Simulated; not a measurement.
# How long does r²SCAN take for K2MgF4?

The system is a crystal of composition K2MgF4. A relaxation of cell and atoms at the r²SCAN+rVV10 level (7 atoms, 4×4×6 k mesh) took 76 s, on 4 threads of an Intel Xeon Platinum 8259CL (Cascade Lake). Every run below took under five minutes.

Starting cell: 7 atoms, space group P-42m, edges of 6.533, 6.533 and 3.474 Å, angles of 90°, 21.18 Å³ per atom. Relaxation of cell and atoms, run with an electronic-structure code. Settings: plane waves to 500 eV with PAW; a 4×4×6 k mesh; no spin polarisation. r²SCAN+rVV10 took 76 s on 4 threads of an Intel Xeon Platinum 8259CL (Cascade Lake). Result: relaxed volume 19.41 Å³/atom, gap 6.18 eV.

Starting cell: 7 atoms, space group P-42m, edges of 6.144, 6.144 and 4.577 Å, angles of 90°, 24.68 Å³ per atom. Relaxation of cell and atoms, run with an electronic-structure code. Settings: plane waves to 420 eV with PAW; a 4×4×6 k mesh; no spin polarisation. PBE took 3.2 min on 1 thread of an Arm Neoverse V1. Result: relaxed volume 24.14 Å³/atom, gap 5.59 eV.

The r²SCAN+rVV10 run was launched with `dft run input.yaml --threads 4 --pin off --max-ram 4608MiB --backend cpu --events-out ev --progress --plain --runs-dir out`.

Times are wall-clock times, each measured once on a host shared with other jobs, which makes it rough. The program was a development build of December 2026, and later builds may differ in speed. Gaps are read on the k mesh, which can miss the band edges. The results hold for the settings shown, and need not be converged.
